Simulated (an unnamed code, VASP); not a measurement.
WCu31O16: PBEsol and HSE06

The system is a supercell of composition WCu31O16 with a charge of −1 per cell. A run at the HSE06 level (48 atoms, 1×1×1 shifted k mesh) took 18 s in the unnamed code, on one NVIDIA GB200 GPU and 8 threads of an Arm Neoverse V2.

Cell: 48 atoms, edges of 8.445 Å, angles of 90°, 12.55 Å³ per atom. Single point with forces, populations and analysis of states, computed with the unnamed code. Settings: plane waves to 420 eV with PAW; a 1×1×1 shifted k mesh; no spin polarisation; symmetry off. HSE06 took 18 s on one NVIDIA GB200 GPU and 8 threads of an Arm Neoverse V2. Result: gap 1.60 eV, largest force 1.089 eV/Å.

At one k point in this cell, the results of HSE06 may be off. The forces show that the atoms are well away from equilibrium.

The cell is the same as above. Single point with forces, stress and fields on a grid, run with VASP 6.6.1. Settings: plane waves to 520 eV with PAW (Cu, O, W_sv); a 1×1×1 shifted k mesh; no spin polarisation; symmetry off. PBEsol result: largest force 0.332 eV/Å.

The HSE06 run was launched with:
    dft run in.yaml --threads 8 --pin off --max-ram 118750MiB --runs-dir r --events-out ev --progress --plain --backend cuda --devices 0, --max-vram 170GiB

Each time is the wall time of a single run on a host shared with other jobs, which makes it rough. Other jobs may have used the GPU too. The unnamed code was a development build of December 2026, and later builds may differ in speed. Gaps lie between the cell's highest filled and lowest empty level on the k mesh. The 1×1×1 mesh is coarse, and a denser one would cost more. Results belong to these settings; their convergence is not shown here.
